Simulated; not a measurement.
# What HF and r²SCAN cost for C2H4BClF

C2H4BClF (SMILES FBC[CH+]Cl) has 9 atoms, and is taken here with a charge of +1 and with spin multiplicity 1. A run at the r²SCAN-D4/def2-SVP level (94 basis functions) needed 4.2 s, on 2 threads of an Intel Xeon at 2.5 GHz (Skylake/Cascade Lake).

Neighbour distances include: C–Cl 1.63 Å, B–F 1.28 Å, C–C 1.41 Å, B–C 1.67 Å. Single points, computed with an electronic-structure code. Each run used 2 threads of an Intel Xeon at 2.5 GHz (Skylake/Cascade Lake).
- r²SCAN-D4 (def2-SVP, 94 functions; no search from other starts): 4.2 s; energy −662.79190 hartree
- HF (STO-3G, 33 functions): 1.0 s; energy −653.89343 hartree

No ratio is drawn from the two times, since the runs differ in settings.

The r²SCAN-D4/def2-SVP run was launched with `dft run input.yaml --threads 2 --pin off --max-ram 4350MiB --events-out events.jsonl --progress --plain --runs-dir runs`.

Each time is the wall time of a single run on a host shared with other jobs, which makes it rough. The program was a development build of December 2026, and later builds may differ in speed. Unless noted, its times include a search for a lower state from other starts. The results hold for the settings shown, and need not be converged.
